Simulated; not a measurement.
How long does CCSD(T) take for C2H2OS?

C2H2OS has 6 atoms, and is taken here as neutral and with spin multiplicity 1. A run at the CCSD(T)/def2-TZVPP level (163 basis functions) took 38 s, on 2 threads of an Arm Neoverse V1. Every run below took under a minute.

Neighbour distances: C–S 1.69 to 1.77 Å, C–O 1.47 to 1.53 Å, O–H 0.97 Å, C–H 1.10 Å. Single points, computed with an electronic-structure code. Settings: def2-TZVPP (163 functions). Hardware for each run: 2 threads of an Arm Neoverse V1.

Method     Energy (hartree)  Correlation energy (hartree)  HOMO–LUMO gap (eV)  Wall time  Notes
PBE-D4     −550.33942        –                             –                   1.8 s
r²SCAN-D4  −550.56366        –                             –                   4.2 s
B3LYP-D4   −550.69336        –                             –                   2.6 s
PBE0-D4    −550.36067        –                             4.38                2.5 s
ωB97M-V    −550.60136        –                             –                   8.5 s
CCSD(T)    −549.89983        −0.78598                      –                   38 s       8 frozen orbitals

At the same numerical settings on the same kind of machine, r²SCAN-D4 took about 2.4 times as long as PBE-D4, ωB97M-V about 4.8 times and CCSD(T) about 21 times.

The CCSD(T) run was launched with:
    dft run in.yaml --threads 2 --pin off --events-out ev --progress --plain --max-ram 4352MiB

Each time is the wall time of a single run on a shared host, where other jobs can slow it. The times of the program are those of a development build of December 2026. Unless noted, its times include a search for a lower state from other starts. The results hold for the settings shown, and need not be converged.
